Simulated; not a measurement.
# C4H8OSSe at 3 levels of theory: results, times and hardware

C4H8OSSe (SMILES C[Se]COC(C)=S) has 15 atoms, and is taken here as neutral and with spin multiplicity 1. A run at the CCSD(T)/def2-SVP level (160 basis functions) finished in 66 s, on 4 threads of an Arm Neoverse V1.

Neighbour distances include: C–Se 1.94 to 1.96 Å, C–S 1.64 Å, C–O 1.34 to 1.43 Å, C–C 1.50 Å. Single points, computed with an electronic-structure code. Each one ran with 4 threads of an Arm Neoverse V1.
- MP2 (def2-TZVPP, 357 functions; 19 frozen orbitals): 13 s; energy −3029.80653 hartree, correlation energy −1.36112 hartree
- CCSD(T) (def2-SVP, 160 functions; 19 frozen orbitals): 66 s; energy −3028.94755 hartree, correlation energy −1.20467 hartree

No ratio is drawn from the two times, since the runs differ in settings.

Another geometry was used too. Neighbour distances include: C–Se 1.95 to 1.96 Å, C–S 1.63 Å, C–O 1.34 to 1.40 Å, C–C 1.49 Å. Single point, computed with an electronic-structure code. Settings: def2-SVP (160 functions); no search from other starts. r²SCAN-D4 took 2.4 s on 4 threads of an Arm Neoverse V1. Result: energy −3031.42693 hartree.

The CCSD(T)/def2-SVP run was launched with `dft run input.yaml --threads 4 --pin off --max-ram 7830MiB --events-out events.jsonl --progress --plain --runs-dir runs`.

Each time is the wall time of a single run on a host shared with other jobs, which makes it rough. The times of the program are those of a development build of December 2026. Unless noted, its times include a search for a lower state from other starts. The results hold for the settings shown, and need not be converged.
